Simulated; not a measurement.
# Timings for C7H13BO2: BLYP and BHLYP

C7H13BO2 has 23 atoms, and is taken here with a charge of −1 and with spin multiplicity 2. A run at the BHLYP-D4/x2c-TZVPPall level (492 basis functions) finished in 3.8 s, on one NVIDIA H100 GPU and 4 threads of an AMD EPYC 7R13 (Zen 3).

Neighbour distances include: C–O 1.27 to 1.43 Å, B–O 1.65 to 1.67 Å, C–C 1.34 to 1.69 Å, B–C 1.30 Å. No bond of normal length joins C6H8BO2, CH3, H and H, which come within 1.42 Å. The geometry need not be a minimum. Single point, computed with an electronic-structure code. Settings: x2c-TZVPPall (492 functions); unrestricted. BHLYP-D4 took 3.8 s on one NVIDIA H100 GPU and 4 threads of an AMD EPYC 7R13 (Zen 3). Result: energy −449.31223 hartree.

Another geometry was used too. Neighbour distances include: C–O 1.40 to 1.45 Å, B–O 1.70 to 1.72 Å, C–C 1.04 to 1.64 Å, B–C 1.63 to 1.92 Å. No bond of normal length joins its 5 pieces, which come within 1.32 Å. The geometry need not be a minimum. Single point with forces, run with an electronic-structure code. Settings: 6-31G* (166 functions); unrestricted. BLYP took 4.6 s on 4 threads of an AMD EPYC 7R13 (Zen 3). Result: energy −448.74938 hartree.

The BHLYP-D4/x2c-TZVPPall run was launched with `dft run in.yaml --threads 4 --pin off --events-out ev --progress --plain --max-ram 46080MiB --backend cuda --devices 0, --max-vram 37GiB`.

Times are wall-clock times, each measured once on a host shared with other jobs, which makes it rough. Other jobs may have used the GPU too. The program was a development build of December 2026, and later builds may differ in speed. Unless noted, its times include a search for a lower state from other starts. Results belong to these settings; their convergence is not shown here.
